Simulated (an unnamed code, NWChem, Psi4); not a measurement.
# CH3O: results and run times by method

CH3O has 5 atoms, and is taken here with a charge of +1 and with spin multiplicity 1. A run at the CCSD(T)/def2-TZVPP level (104 basis functions) took 14 s in the unnamed code, on 1 thread of an Arm Neoverse V1.

Neighbour distances: C–O 1.36 Å, O–H 0.96 Å, C–H 1.08 Å. Single points, computed with the unnamed code.

| Method | Basis | Energy (hartree) | Correlation energy (hartree) | HOMO–LUMO gap (eV) | Wall time | Hardware | Notes |
| --- | --- | --- | --- | --- | --- | --- | --- |
| PBE | def2-TZVPP (104 functions) | −114.68263 | – | 5.00 | 3.9 s | 1 thread, Arm Neoverse V1 |  |
| SVWN5 | def2-TZVPP (104 functions) | −113.89230 | – | 4.78 | 2.9 s | 1 thread, Arm Neoverse V1 |  |
| r²SCAN | def2-TZVPP (104 functions) | −114.74983 | – | 5.65 | 6.0 s | 1 thread, Arm Neoverse V1 |  |
| HF | def2-TZVPP (104 functions) | −114.18601 | – | 16.91 | 2.2 s | 1 thread, Arm Neoverse V1 |  |
| B3LYP | def2-TZVPP (104 functions) | −114.81760 | – | 7.45 | 4.2 s | 1 thread, Arm Neoverse V1 |  |
| HSE06 | def2-TZVPP (104 functions) | −114.67677 | – | 7.20 | 4.5 s | 1 thread, Arm Neoverse V1 |  |
| PBE0 | def2-TZVPP (104 functions) | −114.68231 | – | 8.01 | 3.9 s | 1 thread, Arm Neoverse V1 |  |
| PBE-QIDH | def2-TZVPP (104 functions) | −114.66458 | – | – | 5.7 s | 1 thread, Arm Neoverse V1 | 2 frozen orbitals |
| MP2 | def2-TZVPP (104 functions) | −114.57167 | −0.38566 | – | 2.5 s | 1 thread, Arm Neoverse V1 | 2 frozen orbitals |
| RPA@PBE | def2-TZVPP (104 functions) | −114.79325 | −0.63370 | – | 6.9 s | 1 thread, Arm Neoverse V1 | 2 frozen orbitals |
| CCSD(T) | def2-TZVPP (104 functions) | −114.60407 | −0.41806 | – | 14 s | 1 thread, Arm Neoverse V1 | 2 frozen orbitals |
| CCSDT | STO-3G (13 functions) | −112.84021 | −0.15525 | – | 0.14 s | 1 thread, Arm Neoverse V2 | 2 frozen orbitals |
| CCSDT(Q) | STO-3G (13 functions) | −112.83991 | −0.15496 | – | 0.16 s | 1 thread, Arm Neoverse V2 | 2 frozen orbitals |
| CCSDTQ | STO-3G (13 functions) | −112.83985 | −0.15490 | – | 1.7 s | 1 thread, Arm Neoverse V2 | 2 frozen orbitals |
| full CI | STO-3G (13 functions) | −112.83990 | – | – | 0.90 s | 1 thread, Arm Neoverse V2 | 2 frozen orbitals |

At the same numerical settings on the same kind of machine, PBE-QIDH/def2-TZVPP took about 1.5 times as long as PBE/def2-TZVPP, MP2/def2-TZVPP about 0.63 times and RPA@PBE/def2-TZVPP about 1.8 times. A ratio under one can come from fewer iterations or a quieter host. No ratio to PBE/def2-TZVPP is drawn for some of the others, since the runs differ in hardware or settings. MP2/def2-TZVPP gives 92 % of the correlation energy of CCSD(T)/def2-TZVPP.

Neighbour distances at the start: C–O 1.24 Å, O–H 0.98 Å, C–H 1.09 Å. Geometry optimisations, run with the unnamed code.

| Method | Basis | Energy (hartree) | Correlation energy (hartree) | Wall time | Hardware | Notes |
| --- | --- | --- | --- | --- | --- | --- |
| PBE-D4 | def2-TZVPP (104 functions) | −114.70173 | – | 8.5 s | 2 threads, Arm Neoverse N1 |  |
| r²SCAN-D4 | def2-TZVPP (104 functions) | −114.77010 | – | 13 s | 2 threads, Arm Neoverse N1 |  |
| B3LYP-D4 | def2-TZVPP (104 functions) | −114.83948 | – | 8.8 s | 2 threads, Arm Neoverse N1 |  |
| B2PLYP | def2-TZVPP (104 functions) | −114.75103 | – | 25 s | 2 threads, Arm Neoverse N1 | 2 frozen orbitals |
| MP2 | def2-TZVPP (104 functions) | −114.59196 | −0.37905 | 10 s | 2 threads, Arm Neoverse N1 | 2 frozen orbitals |
| CCSD(T) | cc-pV(T+d)Z | −114.62020 | −0.41222 | 42 s | 2 threads, Intel Xeon 6975P-C (Granite Rapids) | 2 frozen orbitals |

No ratio to PBE-D4/def2-TZVPP is drawn for the higher levels, because of different hardware or settings or possibly different numbers of steps.

Neighbour distances: C–O 1.36 Å, O–H 0.96 Å, C–H 1.08 Å. Single points, computed with Psi4 1.11. Settings: def2-TZVPP (104 functions).

| Method | Energy (hartree) | Correlation energy (hartree) | HOMO–LUMO gap (eV) | Notes |
| --- | --- | --- | --- | --- |
| PBE | −114.68263 | – | 5.00 | also forces |
| r²SCAN | −114.74983 | – | 5.65 |  |
| HF | −114.18601 | – | 16.91 | also forces |
| ωB97X-V | −114.77583 | – | 13.13 |  |
| DSD-PBEP86 | −114.62972 | – | – | 2 frozen orbitals |
| MP2 | −114.57167 | −0.38566 | – | 2 frozen orbitals |
| MP3 | −114.58030 | −0.39429 | – | 2 frozen orbitals |
| CCSD(T) | −114.60407 | −0.41806 | – | 2 frozen orbitals |

MP2 gives 92 % of the correlation energy of CCSD(T).

The geometry is the same as just above. Single points, computed with NWChem 7.3.0. Settings: def2-TZVPP (104 functions).

| Method | Energy (hartree) | Correlation energy (hartree) | HOMO–LUMO gap (eV) | Notes |
| --- | --- | --- | --- | --- |
| PBE | −114.68263 | – | 5.00 |  |
| r²SCAN | −114.74982 | – | 5.65 |  |
| HF | −114.18601 | – | – |  |
| B3LYP | −114.81760 | – | 7.45 |  |
| B2PLYP | −114.73121 | – | – | 2 frozen orbitals |
| MP2 | −114.57167 | −0.38566 | – | 2 frozen orbitals |
| CCSD(T) | −114.60407 | −0.41806 | – | 2 frozen orbitals |

MP2 gives 92 % of the correlation energy of CCSD(T).

The CCSD(T)/def2-TZVPP (unnamed code) run was launched with `dft run input.yaml --threads 1 --pin off --max-ram 3480MiB --events-out events.jsonl --progress --plain --runs-dir runs`.

Each time is the wall time of a single run on a host shared with other jobs, which makes it rough. The unnamed code was a development build of December 2026, and later builds may differ in speed. Unless noted, its times include a search for a lower state from other starts. The results hold for the settings shown, and need not be converged.
